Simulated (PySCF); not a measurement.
# The cost of calculations on C5H8OSi2

C5H8OSi2 (SMILES C#C[SiH](C#C[SiH3])OC) has 16 atoms, and is taken here as neutral and with spin multiplicity 1. A TDDFT calculation at the PBE0/def2-SVPD level (235 basis functions) finished in 22 s in PySCF, on 1 thread of an AMD EPYC 9R45 (Zen 5). Every run below took under a minute.

Neighbour distances include: Si–O 1.63 Å, Si–C 1.85 to 1.86 Å, C–O 1.39 Å, C–C 1.20 to 1.21 Å. TDDFT calculations with polarisability, run with PySCF 2.14.0 (with in-house routines). Settings: density fitting.

| Method | Basis | Lowest singlet excitation (eV) | HOMO–LUMO gap (eV) | Wall time | Hardware | Notes |
| --- | --- | --- | --- | --- | --- | --- |
| BLYP | MINI (56 functions) | 4.95 | 4.86 | 9.5 s | 1 thread, Intel Xeon Platinum 8375C (Ice Lake) | 1 singlet and 5 triplets |
| PBE0 | def2-SVPD (235 functions) | 5.41 | 7.05 | 22 s | 1 thread, AMD EPYC 9R45 (Zen 5) | 6 singlets and 2 triplets |

No ratio is drawn from the two times, since the runs differ in hardware and settings.

Times are wall-clock times, each measured once on a shared host, where other jobs can slow it. The results hold for the settings shown, and need not be converged.
